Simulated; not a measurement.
How long does RPA@PBE take for Cd6S6?

Cd6S6 has 12 atoms, and is taken here as neutral and with spin multiplicity 1. A run at the RPA@PBE/def2-SVP level (294 basis functions) took 45 s, on 4 threads of an Arm Neoverse V2, building on an earlier run.

Neighbour distances: Cd–Cd 3.09 to 3.51 Å, Cd–S 2.38 to 2.82 Å. Single points, computed with an electronic-structure code. Settings: no search from other starts. Hardware for each run: 4 threads of an Arm Neoverse V2.

Method     Basis                        Energy (hartree)  Correlation energy (hartree)  HOMO–LUMO gap (eV)  Dipole (D)  Wall time  Notes
PBE-D4     def2-SVP (294 functions)     −3394.22103       –                             1.57                –           12 s       core potential; started from an earlier run
r²SCAN-D4  def2-TZVP (462 functions)    −3396.45034       –                             1.94                –           57 s       core potential; started from an earlier run
HF         STO-3G (216 functions)       −34829.34834      –                             9.61                –           24 s
HSE06      def2-mTZVPP (360 functions)  −3395.29650       –                             –                   3.38        54 s       core potential; also forces
PBE0-D4    def2-SVP (294 functions)     −3394.36034       –                             3.28                –           25 s       core potential; started from an earlier run
MP2        def2-SVP (294 functions)     −3388.81284       −3.01680                      –                   –           31 s       30 frozen orbitals; core potential; started from an earlier run
RPA@PBE    def2-SVP (294 functions)     −3389.79370       −4.20743                      –                   –           45 s       30 frozen orbitals; core potential; started from an earlier run

No ratio to PBE-D4/def2-SVP is drawn for the higher levels, because of different settings or a start from an earlier run.

The RPA@PBE/def2-SVP run was launched with:
    dft run in.yaml --threads 4 --pin off --events-out ev --progress --plain --max-ram 6963MiB

Times are wall-clock times, each measured once on a host shared with other jobs, which makes it rough. The program was a development build of December 2026, and later builds may differ in speed. The results hold for the settings shown, and need not be converged.
